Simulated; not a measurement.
CH2AlNS at 3 levels of theory: results, times and hardware

CH2AlNS has 6 atoms, and is taken here as neutral and with spin multiplicity 3, which need not be its ground state. A run at the PBE0-D4/def2-TZVP level (148 basis functions) finished in 8.0 s, on 4 threads of an Arm Neoverse V1. Every run below took under a minute.

Neighbour distances: C–S 1.57 Å, Al–N 1.78 Å, C–N 1.20 Å, Al–H 1.57 Å. Single points, run with an electronic-structure code. Settings: def2-TZVP (148 functions); unrestricted; no search from other starts. Each one ran with 4 threads of an Arm Neoverse V1.

Method     Energy (hartree)  Wall time  Notes
PBE-D4     −734.21846        4.3 s      started from an earlier run
r²SCAN-D4  −734.52453        12 s       started from an earlier run
PBE0-D4    −734.25834        8.0 s

No ratio to PBE-D4 is drawn for r²SCAN-D4 or PBE0-D4, because of different settings or a start from an earlier run.

The PBE0-D4 run was launched with:
    dft run in.yaml --threads 4 --pin off --events-out ev --progress --plain --max-ram 3916MiB

Each time is the wall time of a single run on a shared host, where other jobs can slow it. The times of the program are those of a development build of December 2026. The results hold for the settings shown, and need not be converged.
